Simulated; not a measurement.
# C4H4Mg at 2 levels of theory: results, times and hardware

C4H4Mg has 9 atoms, and is taken here as neutral and with spin multiplicity 1. A run at the r²SCAN-D4/def2-SVP level (94 basis functions) took 9.7 s, on 1 thread of an Intel Xeon at 2.5 GHz (Skylake/Cascade Lake).

Neighbour distances: Mg–C 2.15 to 2.47 Å, C–C 1.35 to 1.50 Å, C–H 1.07 to 1.09 Å. Single points, run with an electronic-structure code. Each run used 1 thread of an Intel Xeon at 2.5 GHz (Skylake/Cascade Lake).
- r²SCAN-D4 (def2-SVP, 94 functions; no search from other starts): 9.7 s; energy −354.45617 hartree
- HF (STO-3G, 33 functions): 0.90 s; energy −348.78701 hartree

No ratio is drawn from the two times, since the runs differ in settings. A busy host probably lengthened the run of r²SCAN-D4/def2-SVP.

The r²SCAN-D4/def2-SVP run was launched with `dft run input.yaml --threads 1 --pin off --max-ram 2610MiB --events-out events.jsonl --progress --plain --runs-dir runs`.

Each time is the wall time of a single run on a shared host, where other jobs can slow it. The program was a development build of December 2026, and later builds may differ in speed. Unless noted, its times include a search for a lower state from other starts. The results hold for the settings shown, and need not be converged.
